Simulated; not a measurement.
# Timings for C4H5BrO2S: r²SCAN, CCSD(T) and more

C4H5BrO2S (SMILES O=S1(=O)CC=C(Br)C1) has 13 atoms, and is taken here as neutral and with spin multiplicity 1. A run at the CCSD(T)/def2-SVP level (159 basis functions) finished in 78 s, on 4 threads of an Arm Neoverse V1. Every run below took under five minutes.

Neighbour distances include: C–Br 1.89 Å, S–O 1.46 Å, C–S 1.84 to 1.85 Å, C–C 1.34 to 1.49 Å. Single points, run with an electronic-structure code. Each run used 4 threads of an Arm Neoverse V1.

| Method | Basis | Energy (hartree) | Correlation energy (hartree) | Wall time | Notes |
| --- | --- | --- | --- | --- | --- |
| MP2 | def2-TZVPP (346 functions) | −3275.71229 | −1.58762 | 17 s | 20 frozen orbitals |
| CCSD(T) | def2-SVP (159 functions) | −3274.61409 | −1.36193 | 78 s | 20 frozen orbitals |

No cost ratio is given, since the runs differ in settings.

Another geometry was used too. Neighbour distances include: C–Br 1.90 Å, S–O 1.43 Å, C–S 1.83 to 1.84 Å, C–C 1.33 to 1.48 Å. Single point, computed with an electronic-structure code. Settings: def2-SVP (159 functions); no search from other starts. r²SCAN-D4 took 3.0 s on 4 threads of an Arm Neoverse V1. Result: energy −3277.28062 hartree.

The CCSD(T)/def2-SVP run was launched with `dft run input.yaml --threads 4 --pin off --max-ram 7830MiB --events-out events.jsonl --progress --plain --runs-dir runs`.

Each time is the wall time of a single run on a host shared with other jobs, which makes it rough. The times of the program are those of a development build of December 2026. Unless noted, its times include a search for a lower state from other starts. Results belong to these settings; their convergence is not shown here.
